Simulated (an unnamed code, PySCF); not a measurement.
# GaHSeCl2: results and run times by method

GaHSeCl2 has 5 atoms, and is taken here with a charge of +1 and with spin multiplicity 2. A run at the M06-2X/def2-SVP level (105 basis functions) took 52 s in PySCF, on 1 thread of an Arm Neoverse V1.

Neighbour distances: Ga–Se 2.30 Å, Ga–Cl 2.12 to 2.13 Å, Se–H 1.47 Å. Single point, run with PySCF 2.14.0. Settings: def2-SVP (105 functions); unrestricted. M06-2X took 52 s on 1 thread of an Arm Neoverse V1. Result: energy −5246.37132 hartree.

Another geometry was used too. Neighbour distances: Ga–Se 2.36 Å, Ga–Cl 2.11 to 2.30 Å, Se–H 1.47 Å. The geometry need not be a minimum. Single point with forces, run with the unnamed code. Settings: def2-mTZVPP (131 functions); unrestricted; wPBEh. Result: energy −5246.38706 hartree.

The M06-2X/def2-SVP run was launched with `OMP_NUM_THREADS=1 python input.py`.

Times are wall-clock times, each measured once on a host shared with other jobs, which makes it rough. Results belong to these settings; their convergence is not shown here.
